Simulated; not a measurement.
# What PBE and PBE0 cost for C2H4ClGaS

C2H4ClGaS has 9 atoms, and is taken here as neutral and with spin multiplicity 1. A geometry optimisation at the PBE0-D4/def2-mTZVP level (130 basis functions) needed 2.7 min, on 2 threads of an Intel Xeon Platinum 8259CL (Cascade Lake).

Neighbour distances at the start: Ga–Cl 1.96 Å, C–S 1.84 to 1.89 Å, C–H 1.08 to 1.14 Å. No bond of normal length joins GaCl and C2H4S, which come within 2.62 Å. Geometry optimisations, run with an electronic-structure code.
- PBE-D4 (def2-SVP, 116 functions): 18 s on 4 threads of an Intel Xeon Platinum 8488C (Sapphire Rapids); energy −2860.57883 hartree, dipole 0.17 D
- PBE0-D4 (def2-mTZVP, 130 functions): 2.7 min on 2 threads of an Intel Xeon Platinum 8259CL (Cascade Lake); energy −2861.30852 hartree, dipole 0.07 D

No ratio is drawn from the two times, since the runs differ in hardware and settings.

The PBE0-D4/def2-mTZVP run was launched with `dft run input.yaml --threads 2 --pin off --max-ram 3072MiB --backend cpu --events-out ev --progress --plain --runs-dir out`.

Each time is the wall time of a single run on a host shared with other jobs, which makes it rough. The program was a development build of December 2026, and later builds may differ in speed. Unless noted, its times include a search for a lower state from other starts. Results belong to these settings; their convergence is not shown here.
